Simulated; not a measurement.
The cost of calculations on Zr2O2

Zr2O2 has 4 atoms, and is taken here with a charge of +1 and with spin multiplicity 2. A run at the CCSD(T)/def2-TZVP level (142 basis functions) took 5.3 min, on 2 threads of an Arm Neoverse V1, building on an earlier run. Every run below took under ten minutes.

Neighbour distances: Zr–Zr 2.67 Å, Zr–O 1.91 to 1.98 Å. Single points, run with an electronic-structure code. Settings: def2-TZVP (142 functions); unrestricted; no search from other starts; core potential; started from an earlier run. Each one ran with 2 threads of an Arm Neoverse V1.

Method        Energy (hartree)  Correlation energy (hartree)  Wall time  Notes
LDA           −243.22979        –                             2.8 s
PBE-D4        −244.38127        –                             6.5 s
B97M-V        −244.45925        –                             22 s
r²SCAN-D4     −244.47087        –                             14 s       also forces
CAM-B3LYP-D4  −244.34413        –                             17 s
PBE0-D4       −244.30322        –                             7.0 s
r²SCAN0-D4    −244.35592        –                             16 s
PBE-QIDH      −244.12300        –                             12 s       2 frozen orbitals
RPA@PBE       −244.18051        −1.55323                      9.5 s      2 frozen orbitals
CCSD(T)       −243.80344        −1.06465                      5.3 min    2 frozen orbitals

No ratio to PBE-D4 is drawn for the higher levels, because of different settings or a start from an earlier run. ⟨S²⟩ of the unrestricted determinant reaches 1.58, against 0.75 for a pure spin state. The T1 diagnostic reaches 0.051, so coupled cluster is less dependable here than usual.

The CCSD(T) run was launched with:
    dft run in.yaml --threads 2 --pin off --events-out ev --progress --plain --max-ram 4352MiB

Each time is the wall time of a single run on a host shared with other jobs, which makes it rough. The program was a development build of December 2026, and later builds may differ in speed. Results belong to these settings; their convergence is not shown here.
